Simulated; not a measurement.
# C2H10SeSi: results and run times by method

C2H10SeSi has 14 atoms, and is taken here as neutral and with spin multiplicity 1. A run at the CCSD(T)/def2-TZVPP level (292 basis functions) finished in 4.2 min, on 8 threads of an Intel Xeon at 2.5 GHz. Every run below took under five minutes.

Neighbour distances include: Si–Se 2.79 Å, Si–C 1.86 to 2.16 Å, Se–H 1.47 Å, Si–H 1.48 to 1.51 Å. The geometry comes from a search for a transition state. Single points, computed with an electronic-structure code. Each one ran with 8 threads of an Intel Xeon at 2.5 GHz.

| Method | Basis | Energy (hartree) | Correlation energy (hartree) | HOMO–LUMO gap (eV) | Wall time | Notes |
| --- | --- | --- | --- | --- | --- | --- |
| BLYP-D4 | def2-TZVPP (292 functions) | −2773.23616 | – | – | 5.5 s |  |
| PBE-D4 | def2-TZVPP (292 functions) | −2772.62229 | – | – | 4.5 s |  |
| B97M-V | def2-TZVPP (292 functions) | −2772.73465 | – | – | 13 s |  |
| r²SCAN-D4 | def2-TZVPP (292 functions) | −2773.16017 | – | – | 7.0 s |  |
| HF | STO-3G (47 functions) | −2739.60344 | – | – | 0.86 s |  |
| B3LYP-D4 | def2-TZVPP (292 functions) | −2773.33059 | – | – | 7.0 s |  |
| PBE0-D4 | def2-TZVPP (292 functions) | −2772.74464 | – | 5.53 | 7.5 s |  |
| ωB97M-V | def2-TZVPP (292 functions) | −2773.01492 | – | – | 11 s |  |
| PBE-QIDH | def2-TZVPP (292 functions) | −2772.32174 | – | – | 12 s | 16 frozen orbitals |
| MP2 | def2-QZVPP (573 functions) | −2771.49053 | −1.15265 | – | 60 s | 16 frozen orbitals |
| RPA@PBE | def2-TZVPP (292 functions) | −2771.59881 | −1.38050 | – | 11 s | 16 frozen orbitals |
| CCSD(T) | def2-TZVPP (292 functions) | −2771.17792 | −0.90080 | – | 4.2 min | 16 frozen orbitals |

With matching settings and hardware, PBE-QIDH/def2-TZVPP took about 2.7 times as long as PBE-D4/def2-TZVPP, RPA@PBE/def2-TZVPP about 2.3 times and CCSD(T)/def2-TZVPP about 57 times. No ratio to PBE-D4/def2-TZVPP is drawn for MP2/def2-QZVPP, since the runs differ in settings.

The CCSD(T)/def2-TZVPP run was launched with `dft run in.yaml --threads 8 --pin off --events-out ev --progress --plain --max-ram 19148MiB`.

Times are wall-clock times, each measured once on a shared host, where other jobs can slow it. The program was a development build of December 2026, and later builds may differ in speed. Unless noted, its times include a search for a lower state from other starts. Results belong to these settings; their convergence is not shown here.
